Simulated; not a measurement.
Hf31TaO64: results and run times by method

The system is a supercell of composition Hf31TaO64. A run at the HSE06 level (96 atoms, 1×1×1 shifted k mesh) needed 1.7 min, on one NVIDIA GB200 GPU and 8 threads of an Arm Neoverse V2. Every run below took under five minutes.

Cell: 96 atoms, edges of 10.589, 11.438 and 10.203 Å, angles of 90°, 90° and 62.4°, 11.41 Å³ per atom. Single points with forces, run with an electronic-structure code. Settings: a 1×1×1 k mesh; spin-polarised; total moment held. Each one ran with one NVIDIA H100 GPU and 4 threads of an AMD EPYC 7R13 (Zen 3).

Method  Basis                         Gap (eV)  Largest force (eV/Å)  Net moment (μB)  Wall time  Notes
PBE     PAW (an earlier set), 420 eV  0.24      0.030                 1.00             3.4 s      started from an earlier run
r²SCAN  PAW (an earlier set), 500 eV  0.62      0.188                 1.00             7.0 s

No ratio is drawn from the two times, since the runs differ in settings.

Another structure of this composition: 96 atoms, edges of 10.192, 10.353 and 10.541 Å, angles of 90°, 99.6° and 90°, 11.42 Å³ per atom. Single point with forces, populations and analysis of states, run with an electronic-structure code. Settings: plane waves to 420 eV with PAW; a 1×1×1 shifted k mesh; spin-polarised; symmetry off. HSE06 took 1.7 min on one NVIDIA GB200 GPU and 8 threads of an Arm Neoverse V2. Result: gap 1.56 eV, largest force 0.523 eV/Å, net moment 1.00 μB.

The forces show that the atoms are well away from equilibrium.

The HSE06 run was launched with:
    dft run in.yaml --threads 8 --pin off --max-ram 118750MiB --runs-dir r --events-out ev --progress --plain --backend cuda --devices 0, --max-vram 170GiB

Times are wall-clock times, each measured once on a host shared with other jobs, which makes it rough. Other jobs may have used the GPU too. The times of the program are those of a development build of December 2026. With spin, its times can include a search for a lower state. Gaps lie between the cell's highest filled and lowest empty level on the k mesh. The results hold for the settings shown, and need not be converged.
